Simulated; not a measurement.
# C2H7NSn: results and run times by method

C2H7NSn (SMILES CC[NH][SnH]) has 11 atoms, and is taken here as neutral and with spin multiplicity 1. A run at the CCSD(T)/def2-SVP level (103 basis functions) took 12 s, on 2 threads of an Arm Neoverse V1.

Neighbour distances include: Sn–N 2.03 Å, C–N 1.44 Å, C–C 1.52 Å, Sn–H 1.79 Å. Single points, computed with an electronic-structure code. Settings: core potential. Each one ran with 2 threads of an Arm Neoverse V1.
- MP2 (def2-TZVPP, 241 functions; 7 frozen orbitals): 6.6 s; energy −348.53806 hartree, correlation energy −0.88549 hartree
- CCSD(T) (def2-SVP, 103 functions; 7 frozen orbitals): 12 s; energy −348.12692 hartree, correlation energy −0.63430 hartree

No cost ratio is given, since the runs differ in settings.

Another geometry was used too. Neighbour distances include: Sn–N 2.02 Å, C–N 1.45 Å, C–C 1.53 Å, Sn–H 1.81 Å. Single point, computed with an electronic-structure code. Settings: def2-SVP (103 functions); no search from other starts; core potential. r²SCAN-D4 took 1.9 s on 2 threads of an Arm Neoverse V1. Result: energy −349.35891 hartree, HOMO–LUMO gap 3.18 eV.

The CCSD(T)/def2-SVP run was launched with `dft run input.yaml --threads 2 --pin off --max-ram 5220MiB --events-out events.jsonl --progress --plain --runs-dir runs`.

Each time is the wall time of a single run on a shared host, where other jobs can slow it. The times of the program are those of a development build of December 2026. Unless noted, its times include a search for a lower state from other starts. The results hold for the settings shown, and need not be converged.
